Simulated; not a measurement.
# How long does PBE0 take for Li6H7?

Li6H7 has 13 atoms, and is taken here with a charge of −1 and with spin multiplicity 3, which need not be its ground state. A run at the PBE0-D4/def2-TZVPD level (165 basis functions) took 8.0 s, on 2 threads of an Arm Neoverse V2.

Neighbour distances: Li–Li 2.45 to 2.83 Å, Li–H 1.79 to 1.98 Å, H–H 0.75 Å. No bond of normal length joins Li6H5 and H2, which come within 2.04 Å. Single points, run with an electronic-structure code. Settings: def2-TZVPD (165 functions); unrestricted; no search from other starts. Each one ran with 2 threads of an Arm Neoverse V2.
- PBE-D4 (started from an earlier run): 6.5 s; energy −49.21724 hartree
- r²SCAN-D4 (started from an earlier run): 11 s; energy −49.33351 hartree
- PBE0-D4: 8.0 s; energy −49.24995 hartree

No ratio to PBE-D4 is drawn for r²SCAN-D4 or PBE0-D4, because of different settings or a start from an earlier run. The highest filled level lies above zero in at least one run, where the extra charge is then held only by the finite basis.

The PBE0-D4 run was launched with `dft run in.yaml --threads 2 --pin off --events-out ev --progress --plain --max-ram 4352MiB`.

Each time is the wall time of a single run on a host shared with other jobs, which makes it rough. The program was a development build of December 2026, and later builds may differ in speed. Results belong to these settings; their convergence is not shown here.
